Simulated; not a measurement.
# How long does CCSD(T) take for C3H9BO2?

C3H9BO2 (SMILES COB(C)OC) has 15 atoms, and is taken here as neutral and with spin multiplicity 1. A run at the CCSD(T)/def2-TZVPP level (312 basis functions) took 9.0 s, on one NVIDIA H100 GPU and 2 threads of an AMD EPYC 7R13 (Zen 3).

Neighbour distances: C–O 1.41 Å, B–O 1.36 to 1.37 Å, B–C 1.57 Å, C–H 1.09 Å. Single points, computed with an electronic-structure code. Hardware for each run: one NVIDIA H100 GPU and 2 threads of an AMD EPYC 7R13 (Zen 3).

| Method | Basis | Energy (hartree) | Correlation energy (hartree) | HOMO–LUMO gap (eV) | Dipole (D) | Wall time | Notes |
| --- | --- | --- | --- | --- | --- | --- | --- |
| PBE-D4 | def2-TZVPP (312 functions) | −294.87987 | – | 6.75 | 1.34 | 9.0 s | also forces |
| r²SCAN-D4 | def2-TZVPP (312 functions) | −295.08175 | – | 7.67 | 1.37 | 9.0 s | also forces |
| PBE0-D4 | def2-TZVPP (312 functions) | −294.90804 | – | 9.05 | – | 6.0 s |  |
| ωB97M-V | def2-TZVPP (312 functions) | −295.11874 | – | 12.70 | 1.42 | 11 s | also forces |
| ωB97X-V | def2-TZVPP (312 functions) | −295.15692 | – | 13.25 | – | 9.0 s |  |
| B2PLYP | def2-TZVPP (312 functions) | −295.00966 | – | – | – | 11 s | 6 frozen orbitals |
| MP2 | def2-QZVPP (612 functions) | −294.66080 | −1.17304 | – | – | 12 s | 6 frozen orbitals |
| CCSD(T) | def2-TZVPP (312 functions) | −294.65920 | −1.18565 | – | – | 9.0 s | 6 frozen orbitals |

No ratio to PBE-D4/def2-TZVPP is drawn for the higher levels, because of different settings or a GPU on a shared host.

The CCSD(T)/def2-TZVPP run was launched with `dft run in.yaml --threads 2 --pin off --events-out ev --progress --plain --max-ram 32768MiB --backend cuda --devices 0, --max-vram 18GiB`.

Each time is the wall time of a single run on a host shared with other jobs, which makes it rough. Other jobs may have used the GPU too. The times of the program are those of a development build of December 2026. Unless noted, its times include a search for a lower state from other starts. The results hold for the settings shown, and need not be converged.
